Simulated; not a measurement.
# How long does CCSD(T) take for C2H6AlPSi?

C2H6AlPSi has 11 atoms, and is taken here as neutral and with spin multiplicity 1. A run at the CCSD(T)/def2-TZVPP level (272 basis functions) took 2.1 min, on 4 threads of an Arm Neoverse V1.

Neighbour distances include: Si–P 2.22 Å, Al–P 2.39 Å, Si–C 1.86 Å, Al–C 2.45 Å. Single points, computed with an electronic-structure code. Each one ran with 4 threads of an Arm Neoverse V1.

| Method | Basis | Energy (hartree) | Correlation energy (hartree) | HOMO–LUMO gap (eV) | Dipole (D) | Wall time | Notes |
| --- | --- | --- | --- | --- | --- | --- | --- |
| BLYP-D4 | def2-TZVPP (272 functions) | −953.08825 | – | 4.00 | – | 2.8 s |  |
| revPBE-D4 | def2-TZVPP (272 functions) | −952.93779 | – | 4.06 | – | 2.5 s |  |
| B97M-V | def2-TZVPP (272 functions) | −952.89989 | – | 4.55 | – | 11 s |  |
| r²SCAN-D4 | def2-TZVPP (272 functions) | −952.98221 | – | 4.42 | 2.40 | 6.0 s | also forces |
| HSE06-D4 | def2-TZVPP (272 functions) | −952.62514 | – | 5.15 | – | 4.1 s |  |
| PBE0-D4 | def2-TZVPP (272 functions) | −952.65024 | – | 5.91 | – | 4.0 s |  |
| r²SCANh-D4 | def2-TZVPP (272 functions) | −952.97275 | – | 5.12 | – | 6.5 s |  |
| B2PLYP | def2-TZVPP (272 functions) | −952.67130 | – | – | – | 7.0 s | 17 frozen orbitals |
| MP2 | def2-QZVPP (504 functions) | −951.57587 | −0.71267 | – | – | 26 s | 17 frozen orbitals |
| RPA@PBE | def2-TZVPP (272 functions) | −951.94690 | −1.17850 | – | – | 6.0 s | 17 frozen orbitals |
| CCSD(T) | def2-TZVPP (272 functions) | −951.58998 | −0.75550 | – | – | 2.1 min | 17 frozen orbitals |

On like hardware and at like settings, B2PLYP/def2-TZVPP took about 2.5 times as long as BLYP-D4/def2-TZVPP, RPA@PBE/def2-TZVPP about 2.2 times and CCSD(T)/def2-TZVPP about 45 times. No ratio to BLYP-D4/def2-TZVPP is drawn for r²SCAN-D4/def2-TZVPP or MP2/def2-QZVPP, since the runs differ in settings.

The CCSD(T)/def2-TZVPP run was launched with `dft run in.yaml --threads 4 --pin off --events-out ev --progress --plain --max-ram 10444MiB`.

Each time is the wall time of a single run on a host shared with other jobs, which makes it rough. The times of the program are those of a development build of December 2026. Unless noted, its times include a search for a lower state from other starts. The results hold for the settings shown, and need not be converged.
